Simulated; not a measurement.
# How long does r²SCAN take for C2H3B2F?

C2H3B2F (SMILES B=C=CBF) has 8 atoms, and is taken here as neutral and with spin multiplicity 1. A run at the r²SCAN-D4/def2-SVP level (85 basis functions) needed 2.7 s, on 1 thread of an AMD EPYC 7R43 (Zen 3).

Neighbour distances include: B–F 1.32 Å, C–C 1.33 Å, B–C 1.37 to 1.56 Å, C–H 1.09 Å. Single points, run with an electronic-structure code. Each one ran with 1 thread of an AMD EPYC 7R43 (Zen 3).

| Method | Basis | Energy (hartree) | HOMO–LUMO gap (eV) | Wall time | Notes |
| --- | --- | --- | --- | --- | --- |
| r²SCAN-D4 | def2-SVP (85 functions) | −227.19746 | 1.34 | 2.7 s | no search from other starts |
| HF | STO-3G (28 functions) | −223.24305 | – | 0.39 s |  |

No cost ratio is given, since the runs differ in settings.

The r²SCAN-D4/def2-SVP run was launched with `dft run input.yaml --threads 1 --pin off --max-ram 2610MiB --events-out events.jsonl --progress --plain --runs-dir runs`.

Times are wall-clock times, each measured once on a shared host, where other jobs can slow it. The times of the program are those of a development build of December 2026. Unless noted, its times include a search for a lower state from other starts. The results hold for the settings shown, and need not be converged.
